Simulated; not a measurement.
The cost of calculations on BN2H9

BN2H9 has 12 atoms, and is taken here as neutral and with spin multiplicity 1. A run at the CCSD(T)/def2-TZVPP level (219 basis functions) finished in 45 s, on 4 threads of an Arm Neoverse V1. Every run below took under a minute.

Neighbour distances: B–N 1.52 Å, N–H 1.01 to 1.04 Å, B–H 1.21 to 1.35 Å. No bond of normal length joins BNH5, NH3 and H, which come within 0.97 Å. The geometry comes from a search for a transition state. Single points, run with an electronic-structure code. Hardware for each run: 4 threads of an Arm Neoverse V1.

Method     Basis                       Energy (hartree)  Correlation energy (hartree)  HOMO–LUMO gap (eV)  Wall time  Notes
LDA        def2-TZVPP (219 functions)  −138.54021        –                             –                   0.75 s
PBE-D4     def2-TZVPP (219 functions)  −139.60982        –                             –                   1.2 s
B97M-V     def2-TZVPP (219 functions)  −139.77980        –                             –                   4.9 s
r²SCAN-D4  def2-TZVPP (219 functions)  −139.71054        –                             –                   2.4 s
HF         STO-3G (24 functions)       −136.97434        –                             –                   0.10 s
B3LYP-D4   def2-TZVPP (219 functions)  −139.82042        –                             –                   1.6 s
PBE0-D4    def2-TZVPP (219 functions)  −139.62578        –                             6.86                1.6 s
ωB97M-V    def2-TZVPP (219 functions)  −139.70206        –                             –                   4.9 s
PBE-QIDH   def2-TZVPP (219 functions)  −139.60175        –                             –                   2.8 s      3 frozen orbitals
MP2        def2-QZVPP (441 functions)  −139.48736        −0.66626                      –                   13 s       3 frozen orbitals
RPA@PBE    def2-TZVPP (219 functions)  −139.83741        −1.05721                      –                   3.1 s      3 frozen orbitals
CCSD(T)    def2-TZVPP (219 functions)  −139.50092        −0.68709                      –                   45 s       3 frozen orbitals

On like hardware and at like settings, PBE-QIDH/def2-TZVPP took about 2.3 times as long as PBE-D4/def2-TZVPP, RPA@PBE/def2-TZVPP about 2.6 times and CCSD(T)/def2-TZVPP about 37 times. No ratio to PBE-D4/def2-TZVPP is drawn for MP2/def2-QZVPP, since the runs differ in settings.

The CCSD(T)/def2-TZVPP run was launched with:
    dft run in.yaml --threads 4 --pin off --events-out ev --progress --plain --max-ram 9574MiB

Each time is the wall time of a single run on a host shared with other jobs, which makes it rough. The program was a development build of December 2026, and later builds may differ in speed. Unless noted, its times include a search for a lower state from other starts. The results hold for the settings shown, and need not be converged.
